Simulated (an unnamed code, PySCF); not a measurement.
What CCSD(T) cost for C5H10

C5H10 (SMILES CC=C(C)C) has 15 atoms, and is taken here as neutral and with spin multiplicity 1. A run at the CCSD(T)/def2-TZVPP level (295 basis functions) needed 13 min in the unnamed code, on 4 threads of an Arm Neoverse V1.

Neighbour distances: C–C 1.33 to 1.50 Å, C–H 1.09 to 1.10 Å. Single points, computed with the unnamed code. Each one ran with 4 threads of an Arm Neoverse V1.

Method     Basis                       Energy (hartree)  Correlation energy (hartree)  HOMO–LUMO gap (eV)  Dipole (D)  Wall time  Notes
LDA        def2-TZVPP (295 functions)  −194.73415        –                             5.27                –           1.4 s
BLYP-D4    def2-TZVPP (295 functions)  −196.51800        –                             5.32                –           2.4 s
B97M-V     def2-TZVPP (295 functions)  −196.61961        –                             5.84                –           10 s
r²SCAN-D4  def2-TZVPP (295 functions)  −196.48654        –                             5.77                0.23        5.5 s      also forces
HSE06-D4   def2-TZVPP (295 functions)  −196.35914        –                             6.67                –           3.4 s
LC-ωPBE    def2-TZVPP (295 functions)  −196.48510        –                             12.41               –           2.9 s
PBE0-D4    def2-TZVPP (295 functions)  −196.37244        –                             7.45                –           3.2 s
B2PLYP     def2-TZVPP (295 functions)  −196.41939        –                             –                   –           6.5 s      5 frozen orbitals
MP2        def2-QZVPP (585 functions)  −196.14296        −0.91291                      –                   –           45 s       5 frozen orbitals
RPA@PBE    def2-TZVPP (295 functions)  −196.62332        −1.44866                      –                   –           6.5 s      5 frozen orbitals
CCSD(T)    def2-TZVPP (295 functions)  −196.17097        −0.95008                      –                   –           13 min     5 frozen orbitals

On like hardware and at like settings, B2PLYP/def2-TZVPP took about 4.5 times as long as LDA/def2-TZVPP, RPA@PBE/def2-TZVPP about 4.5 times and CCSD(T)/def2-TZVPP about 520 times. No ratio to LDA/def2-TZVPP is drawn for r²SCAN-D4/def2-TZVPP or MP2/def2-QZVPP, since the runs differ in settings.

Another geometry was used too. Neighbour distances: C–C 1.34 to 1.50 Å, C–H 1.10 Å. Single points, run with PySCF 2.14.0 (with in-house routines). Settings: def2-TZVP (215 functions); density fitting. Each run used 1 thread of an Arm Neoverse V1.

Method         Energy (hartree)  HOMO–LUMO gap (eV)  Dipole (D)
PBE-D3(BJ)     −196.33634        5.24                0.20
r²SCAN-D3(BJ)  −196.48275        5.67                0.22
HF             −195.21573        12.74               0.21
HSE06          −196.37706        6.58                0.20

The CCSD(T)/def2-TZVPP run was launched with:
    dft run in.yaml --threads 4 --pin off --events-out ev --progress --plain --max-ram 10444MiB

Each time is the wall time of a single run on a host shared with other jobs, which makes it rough. The unnamed code was a development build of December 2026, and later builds may differ in speed. Unless noted, its times include a search for a lower state from other starts. The results hold for the settings shown, and need not be converged.
